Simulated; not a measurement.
# The cost of calculations on MoSi31C32

The system is a supercell of composition MoSi31C32 with a charge of +2 per cell. A run at the HSE06 level (64 atoms, 1×1×1 shifted k mesh) took 9.1 s, on one NVIDIA GB200 GPU and 8 threads of an Arm Neoverse V2.

Cell: 64 atoms, edges of 8.714 Å, angles of 90°, 10.34 Å³ per atom. Single point with forces, populations and analysis of states, run with an electronic-structure code. Settings: plane waves to 420 eV with PAW; a 1×1×1 shifted k mesh; no spin polarisation; symmetry off. HSE06 took 9.1 s on one NVIDIA GB200 GPU and 8 threads of an Arm Neoverse V2. Result: largest force 0.269 eV/Å.

At one k point in this cell, the results of HSE06 may be off.

Starting cell: 64 atoms, edges of 8.714 Å, angles of 90°, 10.34 Å³ per atom. Its atoms' positions may differ from those above. Relaxation of the atoms, computed with an electronic-structure code. Further output: populations. Settings: plane waves to 420 eV with PAW; a 1×1×1 shifted k mesh; no spin polarisation; symmetry off. PBEsol took 3.6 s on one NVIDIA GB200 GPU and 8 threads of an Arm Neoverse V2. Result: gap 1.32 eV.

The HSE06 run was launched with `dft run in.yaml --threads 8 --pin off --max-ram 118750MiB --runs-dir r --events-out ev --progress --plain --backend cuda --devices 0, --max-vram 170GiB`.

Each time is the wall time of a single run on a shared host, where other jobs can slow it. Other jobs may have used the GPU too. The times of the program are those of a development build of December 2026. Gaps lie between the cell's highest filled and lowest empty level on the k mesh. The 1×1×1 mesh is coarse, and a denser one would cost more. Results belong to these settings; their convergence is not shown here.
